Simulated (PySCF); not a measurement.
# C5H5F3O: results and run times by method

C5H5F3O (SMILES C=C(C=O)CC(F)(F)F) has 14 atoms, and is taken here as neutral and with spin multiplicity 1. An NMR calculation at the PBE0/pcSseg-1 level (178 basis functions) needed 36 s in PySCF, on 1 thread of an Arm Neoverse N1. Every run below took under a minute.

Neighbour distances: C–F 1.34 Å, C–O 1.20 Å, C–C 1.33 to 1.52 Å, C–H 1.08 to 1.10 Å. NMR calculations, run with PySCF 2.14.0 (with in-house routines). Settings: density fitting. Each one ran with 1 thread of an Arm Neoverse N1.

| Method | Basis | Mean C shielding (ppm) | Mean H shielding (ppm) | HOMO–LUMO gap (eV) | Wall time | Notes |
| --- | --- | --- | --- | --- | --- | --- |
| BP86 | 6-31G (91 functions) | 72.1 | 26.72 | 3.26 | 17 s | continuum solvent, chloroform; also field gradients and a triplet excitation |
| B97-2 | pcSseg-1 (178 functions) | 57.0 | 25.86 | 5.46 | 34 s |  |
| PBE0 | pcSseg-1 (178 functions) | 55.2 | 25.71 | 5.80 | 36 s | also field gradients |

No ratio to BP86/6-31G is drawn for B97-2/pcSseg-1 or PBE0/pcSseg-1, since the runs differ in settings.

Times are wall-clock times, each measured once on a shared host, where other jobs can slow it. The results hold for the settings shown, and need not be converged.
